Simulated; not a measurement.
# The cost of calculations on In2Te3

In2Te3 has 5 atoms, and is taken here with a charge of −1 and with spin multiplicity 2. A run at the PBE0-D4/def2-TZVPD level (289 basis functions) needed 34 s, on 4 threads of an Arm Neoverse V2. Every run below took under a minute.

Neighbour distances: Te–Te 2.79 Å, In–Te 3.15 to 3.30 Å. Single points, computed with an electronic-structure code. Settings: def2-TZVPD (289 functions); unrestricted; no search from other starts; core potential. Hardware for each run: 4 threads of an Arm Neoverse V2.

| Method | Energy (hartree) | Wall time | Notes |
| --- | --- | --- | --- |
| PBE-D4 | −1184.62153 | 16 s | started from an earlier run |
| r²SCAN-D4 | −1185.06702 | 34 s | started from an earlier run |
| PBE0-D4 | −1184.65548 | 34 s |  |

No ratio to PBE-D4 is drawn for r²SCAN-D4 or PBE0-D4, because of different settings or a start from an earlier run. The highest filled level lies above zero in at least one run, where the extra charge is then held only by the finite basis.

The PBE0-D4 run was launched with `dft run in.yaml --threads 4 --pin off --events-out ev --progress --plain --max-ram 4787MiB`.

Each time is the wall time of a single run on a host shared with other jobs, which makes it rough. The program was a development build of December 2026, and later builds may differ in speed. The results hold for the settings shown, and need not be converged.
